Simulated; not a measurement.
# The cost of calculations on C6H18ClHfN3

C6H18ClHfN3 has 29 atoms, and is taken here as neutral and with spin multiplicity 1. A run at the CCSD(T)/def2-TZVPP level (629 basis functions) needed 2.1 min, on one NVIDIA H100 GPU and 11 threads of an AMD EPYC 7R13 (Zen 3). Every run below took under five minutes.

Neighbour distances include: Hf–Cl 2.40 Å, Hf–N 2.03 Å, Hf–C 2.98 to 2.99 Å, C–N 1.44 to 1.45 Å. Single points, run with an electronic-structure code. Settings: core potential. Each one ran with one NVIDIA H100 GPU and 11 threads of an AMD EPYC 7R13 (Zen 3).

| Method | Basis | Energy (hartree) | Correlation energy (hartree) | HOMO–LUMO gap (eV) | Dipole (D) | Wall time | Notes |
| --- | --- | --- | --- | --- | --- | --- | --- |
| LDA | def2-TZVPP (629 functions) | −907.08728 | – | 4.30 | – | 3.8 s |  |
| BLYP-D4 | def2-TZVPP (629 functions) | −912.12142 | – | 4.43 | – | 3.8 s |  |
| B97M-V | def2-TZVPP (629 functions) | −912.16557 | – | 4.95 | – | 4.7 s |  |
| r²SCAN-D4 | def2-TZVPP (629 functions) | −912.05383 | – | 4.88 | 2.95 | 4.4 s | also forces |
| HSE06-D4 | def2-TZVPP (629 functions) | −911.62936 | – | 5.77 | – | 4.2 s |  |
| PBE0-D4 | def2-TZVPP (629 functions) | −911.66331 | – | 6.55 | – | 3.4 s |  |
| r²SCAN0-D4 | def2-TZVPP (629 functions) | −911.96435 | – | 6.87 | – | 4.0 s |  |
| B2PLYP | def2-TZVPP (629 functions) | −911.70029 | – | – | – | 4.9 s | 14 frozen orbitals |
| MP2 | def2-QZVPP (1204 functions) | −910.77712 | −2.39875 | – | – | 10 s | 14 frozen orbitals |
| RPA@PBE | def2-TZVPP (629 functions) | −911.81114 | −3.60125 | – | – | 7.5 s | 14 frozen orbitals |
| CCSD(T) | def2-TZVPP (629 functions) | −910.75624 | −2.41022 | – | – | 2.1 min | 14 frozen orbitals |

No ratio to LDA/def2-TZVPP is drawn for the higher levels, because of different settings or a GPU on a shared host.

The CCSD(T)/def2-TZVPP run was launched with `dft run in.yaml --threads 11 --pin off --events-out ev --progress --plain --max-ram 174080MiB --backend cuda --devices 0, --max-vram 75GiB`.

Each time is the wall time of a single run on a shared host, where other jobs can slow it. The program was a development build of December 2026, and later builds may differ in speed. Unless noted, its times include a search for a lower state from other starts. Results belong to these settings; their convergence is not shown here.
